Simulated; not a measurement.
# What HF and r²SCAN cost for C2H6BrSi2

C2H6BrSi2 (SMILES [CH+]1C[SiH2][Br+][SiH-]1) has 11 atoms, and is taken here with a charge of +1 and with spin multiplicity 1. A run at the r²SCAN-D4/def2-SVP level (126 basis functions) needed 3.0 s, on 2 threads of an AMD EPYC 7R43 (Zen 3). Every run below took under ten seconds.

Neighbour distances include: Si–Br 2.43 to 2.48 Å, Si–C 1.76 to 1.91 Å, C–C 1.52 Å, Si–H 1.44 to 1.45 Å. Single points, run with an electronic-structure code. Each one ran with 2 threads of an AMD EPYC 7R43 (Zen 3).

| Method | Basis | Energy (hartree) | Wall time | Notes |
| --- | --- | --- | --- | --- |
| r²SCAN-D4 | def2-SVP (126 functions) | −3232.00265 | 3.0 s | no search from other starts |
| HF | STO-3G (52 functions) | −3193.97729 | 0.47 s |  |

No cost ratio is given, since the runs differ in settings.

The r²SCAN-D4/def2-SVP run was launched with `dft run input.yaml --threads 2 --pin off --max-ram 4350MiB --events-out events.jsonl --progress --plain --runs-dir runs`.

Times are wall-clock times, each measured once on a shared host, where other jobs can slow it. The program was a development build of December 2026, and later builds may differ in speed. Unless noted, its times include a search for a lower state from other starts. The results hold for the settings shown, and need not be converged.
